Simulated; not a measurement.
# What LDA and PBE0 cost for C4H8FNO

C4H8FNO (SMILES CC(N)=C(F)CO) has 15 atoms, and is taken here as neutral and with spin multiplicity 1. A geometry optimisation at the PBE0-D4/6-31G level (79 basis functions) took 3.4 min, on 1 thread of an Intel Xeon at 2.5 GHz (Skylake/Cascade Lake). Every run below took under five minutes.

Neighbour distances at the start include: C–F 1.30 Å, C–O 1.43 Å, C–N 1.37 Å, C–C 1.34 to 1.57 Å. Geometry optimisations, run with an electronic-structure code.
- LDA (6-31G*, 121 functions): 17 s on 2 threads of an Arm Neoverse V2; energy −383.93612 hartree, dipole 2.27 D
- HF (6-31G*, 121 functions): 24 s on 2 threads of an AMD EPYC 9R45 (Zen 5); energy −384.83592 hartree, dipole 1.70 D
- PBE0-D4 (6-31G, 79 functions): 3.4 min on 1 thread of an Intel Xeon at 2.5 GHz (Skylake/Cascade Lake); energy −386.50578 hartree, dipole 3.20 D

No ratio to LDA/6-31G* is drawn for PBE0-D4/6-31G, since the runs differ in hardware and settings.

The PBE0-D4/6-31G run was launched with `dft run input.yaml --threads 1 --pin off --max-ram 2048MiB --backend cpu --events-out ev --progress --plain --runs-dir out`.

Times are wall-clock times, each measured once on a host shared with other jobs, which makes it rough. The program was a development build of December 2026, and later builds may differ in speed. Unless noted, its times include a search for a lower state from other starts. The results hold for the settings shown, and need not be converged.
